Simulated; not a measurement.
# What PBE and HSE06 cost for GaSi47C47

The system is a supercell of composition GaSi47C47 with a charge of −2 per cell. A run at the HSE06 level (95 atoms, 1×1×1 shifted k mesh) finished in 3.4 min, on 8 threads of an Intel Xeon 6975P-C (Granite Rapids), building on an earlier run. Every run below took under five minutes.

Cell: 95 atoms, edges of 10.718, 10.718 and 10.129 Å, angles of 90°, 90° and 120°, 10.61 Å³ per atom. Single points with forces, computed with an electronic-structure code. Settings: spin-polarised; total moment held.
- PBE (plane waves to 420 eV with PAW (an earlier set); 2×2×2 shifted mesh; started from an earlier run; also populations, field gradients and analysis of states): 23 s on one NVIDIA H100 GPU and 4 threads of an AMD EPYC 7R13 (Zen 3); gap 0.31 eV, largest force 0.111 eV/Å, net moment 1.00 μB
- r²SCAN (plane waves to 500 eV with PAW (an earlier set); 1×1×1 shifted mesh): 10 s on one NVIDIA H100 GPU and 4 threads of an AMD EPYC 7R13 (Zen 3); gap 0.87 eV, largest force 0.143 eV/Å, net moment 1.00 μB
- HSE06 (plane waves to 420 eV with PAW (an earlier set); 1×1×1 shifted mesh; started from an earlier run; also populations, field gradients and analysis of states): 3.4 min on 8 threads of an Intel Xeon 6975P-C (Granite Rapids); largest force 0.230 eV/Å
- HSE06 (plane waves to 420 eV with PAW (an earlier set); 1×1×1 shifted mesh; started from an earlier run; also populations, field gradients and analysis of states): 57 s on one NVIDIA H100 GPU and 4 threads of an AMD EPYC 7R13 (Zen 3); largest force 0.230 eV/Å

No ratio to PBE is drawn for r²SCAN, HSE06 (CPU) or HSE06 (GPU), since the runs differ in hardware or settings. At one k point in this cell, the results of HSE06 (CPU) and HSE06 (GPU) may be off.

The HSE06 (CPU) run was launched with `dft run input.yaml --threads 8 --pin off --max-ram 19783MiB --backend cpu --events-out ev --progress --plain --runs-dir out`.

Each time is the wall time of a single run on a host shared with other jobs, which makes it rough. Other jobs may have used the GPU too. The times of the program are those of a development build of December 2026. With spin, its times can include a search for a lower state. Gaps lie between the cell's highest filled and lowest empty level on the k mesh. The results hold for the settings shown, and need not be converged.
